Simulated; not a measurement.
# Timings for CsHg2: PBE and r²SCAN

The system is a crystal of composition CsHg2. A relaxation of cell and atoms at the r²SCAN level (6 atoms, 8×8×8 k mesh) needed 11 min, on 1 thread of an Intel Xeon Platinum 8488C (Sapphire Rapids).

Starting cell: 6 atoms, space group Imma, edges of 7.075 Å, angles of 134°, 102.4° and 95.2°, 38.97 Å³ per atom. Relaxations of cell and atoms, run with an electronic-structure code. Settings: an 8×8×8 k mesh; no spin polarisation.
- PBE-D3(BJ) (plane waves to 420 eV with PAW): 9.2 min on 1 thread of an Arm Neoverse V1; relaxed volume 37.58 Å³/atom, no gap
- r²SCAN (plane waves to 500 eV with PAW): 11 min on 1 thread of an Intel Xeon Platinum 8488C (Sapphire Rapids); relaxed volume 38.37 Å³/atom, no gap

No cost ratio is given, since the runs differ in hardware and settings.

The r²SCAN run was launched with `dft run input.yaml --threads 1 --pin off --max-ram 2560MiB --backend cpu --events-out ev --progress --plain --runs-dir out`.

Each time is the wall time of a single run on a shared host, where other jobs can slow it. The program was a development build of December 2026, and later builds may differ in speed. Results belong to these settings; their convergence is not shown here.
